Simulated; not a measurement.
IrGe8 at 3 levels of theory: results, times and hardware

IrGe8 has 9 atoms, and is taken here with a charge of −1 and with spin multiplicity 1. A run at the PBE0-D4/def2-SVP level (288 basis functions) finished in 69 s, on 6 threads of an Intel Xeon at 2.5 GHz, building on an earlier run. Every run below took under five minutes.

Neighbour distances: Ir–Ge 2.42 to 2.65 Å, Ge–Ge 2.50 to 2.81 Å. Single points, computed with an electronic-structure code. Settings: def2-SVP (288 functions); no search from other starts; core potential; started from an earlier run. Hardware for each run: 6 threads of an Intel Xeon at 2.5 GHz.

Method     Energy (hartree)  HOMO–LUMO gap (eV)  Wall time  Notes
PBE-D4     −16716.26322      0.42                17 s       also forces
r²SCAN-D4  −16718.66591      0.53                36 s
PBE0-D4    −16716.56606      1.60                69 s

No ratio to PBE-D4 is drawn for r²SCAN-D4 or PBE0-D4, since the runs differ in settings.

The PBE0-D4 run was launched with:
    dft run in.yaml --threads 6 --pin off --events-out ev --progress --plain --max-ram 7833MiB

Times are wall-clock times, each measured once on a shared host, where other jobs can slow it. The program was a development build of December 2026, and later builds may differ in speed. The results hold for the settings shown, and need not be converged.
